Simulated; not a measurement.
CH7AlN2 at 2 levels of theory: results, times and hardware

CH7AlN2 (SMILES N[CH2][AlH][NH2]) has 11 atoms, and is taken here as neutral and with spin multiplicity 1. A geometry optimisation at the PBE0/STO-3G level (31 basis functions) took 32 s, on 1 thread of an Arm Neoverse V1. Every run below took under a minute.

Neighbour distances at the start include: Al–N 1.98 Å, Al–C 1.97 Å, C–N 1.41 Å, Al–H 1.65 Å. Geometry optimisations, run with an electronic-structure code.

Method  Basis                    Energy (hartree)  Dipole (D)  Wall time  Hardware                    Notes
PBE-D4  def2-SVP (95 functions)  −393.75621        2.99        58 s       2 threads, Arm Neoverse V1
PBE0    STO-3G (31 functions)    −389.14044        1.43        32 s       1 thread, Arm Neoverse V1   no search from other starts

No cost ratio is given, since the runs differ in hardware and settings.

The PBE0/STO-3G run was launched with:
    dft run input.yaml --threads 1 --pin off --max-ram 2048MiB --backend cpu --events-out ev --progress --plain --runs-dir out

Each time is the wall time of a single run on a host shared with other jobs, which makes it rough. The times of the program are those of a development build of December 2026. Unless noted, its times include a search for a lower state from other starts. Results belong to these settings; their convergence is not shown here.
